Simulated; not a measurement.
# Timings for C3H10O4Ti: PBE, CCSD(T) and more

C3H10O4Ti has 18 atoms, and is taken here with a charge of +1 and with spin multiplicity 2. A run at the CCSD(T)/def2-TZVPP level (421 basis functions) needed 8.0 min, on one NVIDIA H100 GPU and 4 threads of an AMD EPYC 7R13 (Zen 3). Every run below took under ten minutes.

Neighbour distances include: Ti–O 1.78 to 1.81 Å, C–O 1.41 Å, C–C 1.52 Å, O–H 0.96 Å. Single points, run with an electronic-structure code. Settings: unrestricted. Each one ran with one NVIDIA H100 GPU and 4 threads of an AMD EPYC 7R13 (Zen 3).

| Method | Basis | Energy (hartree) | Correlation energy (hartree) | Wall time | Notes |
| --- | --- | --- | --- | --- | --- |
| PBE-D4 | def2-TZVPP (421 functions) | −1270.10293 | – | 14 s |  |
| r²SCAN-D4 | def2-TZVPP (421 functions) | −1270.53928 | – | 18 s |  |
| B3LYP-D4 | def2-TZVPP (421 functions) | −1270.80859 | – | 18 s |  |
| PBE0-D4 | def2-TZVPP (421 functions) | −1270.09503 | – | 16 s |  |
| ωB97M-V | def2-TZVPP (421 functions) | −1270.52363 | – | 17 s |  |
| B2PLYP | def2-TZVPP (421 functions) | −1270.28596 | – | 17 s | 12 frozen orbitals |
| MP2 | def2-QZVPP (792 functions) | −1269.39105 | −2.01544 | 41 s | 12 frozen orbitals |
| CCSD(T) | def2-TZVPP (421 functions) | −1269.35078 | −2.00999 | 8.0 min | 12 frozen orbitals |

No ratio to PBE-D4/def2-TZVPP is drawn for the higher levels, because of different settings or searches for a lower state.

The CCSD(T)/def2-TZVPP run was launched with `dft run in.yaml --threads 4 --pin off --events-out ev --progress --plain --max-ram 66560MiB --backend cuda --devices 0, --max-vram 37GiB`.

Each time is the wall time of a single run on a shared host, where other jobs can slow it. Other jobs may have used the GPU too. The times of the program are those of a development build of December 2026. Unless noted, its times include a search for a lower state from other starts. Results belong to these settings; their convergence is not shown here.
